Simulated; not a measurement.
# GeH2Cl: results and run times by method

GeH2Cl has 4 atoms, and is taken here with a charge of +1 and with spin multiplicity 1. A run at the CCSD(T)/def2-TZVPP level (118 basis functions) took 4.4 s, on 2 threads of an Intel Xeon Platinum 8488C (Sapphire Rapids). Every run below took under ten seconds.

Neighbour distances: Ge–Cl 2.48 Å, Ge–H 1.59 Å, Cl–H 1.29 Å. Single points, computed with an electronic-structure code. Settings: def2-TZVPP (118 functions). Each one ran with 2 threads of an Intel Xeon Platinum 8488C (Sapphire Rapids).

| Method | Energy (hartree) | Correlation energy (hartree) | HOMO–LUMO gap (eV) | Wall time | Notes |
| --- | --- | --- | --- | --- | --- |
| PBE-D4 | −2537.59896 | – | – | 0.60 s |  |
| r²SCAN-D4 | −2538.05219 | – | – | 1.2 s |  |
| B3LYP-D4 | −2538.17051 | – | – | 0.80 s |  |
| PBE0-D4 | −2537.68512 | – | 4.79 | 0.85 s |  |
| ωB97M-V | −2537.95848 | – | – | 2.3 s |  |
| CCSD(T) | −2536.20881 | −0.45788 | – | 4.4 s | 14 frozen orbitals |

With matching settings and hardware, ωB97M-V took about 1.8 times as long as r²SCAN-D4, and CCSD(T) about 3.5 times. No ratio to r²SCAN-D4 is drawn for B3LYP-D4 or PBE0-D4, because of a very short run.

The CCSD(T) run was launched with `dft run in.yaml --threads 2 --pin off --events-out ev --progress --plain --max-ram 4352MiB`.

Each time is the wall time of a single run on a shared host, where other jobs can slow it. The program was a development build of December 2026, and later builds may differ in speed. Unless noted, its times include a search for a lower state from other starts. The results hold for the settings shown, and need not be converged.
